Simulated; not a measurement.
# How long does PBE0 take for BeH4O2Cl2?

BeH4O2Cl2 has 9 atoms, and is taken here as neutral and with spin multiplicity 3, which need not be its ground state. A run at the PBE0-D4/def2-TZVP level (179 basis functions) finished in 9.5 s, on 4 threads of an Arm Neoverse V2. Every run below took under a minute.

Neighbour distances: Be–Cl 1.96 Å, Be–O 1.75 Å, O–H 0.97 Å. Single points, run with an electronic-structure code. Settings: def2-TZVP (179 functions); unrestricted; no search from other starts. Each run used 4 threads of an Arm Neoverse V2.

| Method | Energy (hartree) | Wall time | Notes |
| --- | --- | --- | --- |
| PBE-D4 | −1087.52023 | 9.0 s | started from an earlier run |
| r²SCAN-D4 | −1087.93094 | 16 s | started from an earlier run |
| PBE0-D4 | −1087.58053 | 9.5 s |  |

No ratio to PBE-D4 is drawn for r²SCAN-D4 or PBE0-D4, because of different settings or a start from an earlier run.

The PBE0-D4 run was launched with `dft run in.yaml --threads 4 --pin off --events-out ev --progress --plain --max-ram 3916MiB`.

Times are wall-clock times, each measured once on a host shared with other jobs, which makes it rough. The program was a development build of December 2026, and later builds may differ in speed. The results hold for the settings shown, and need not be converged.
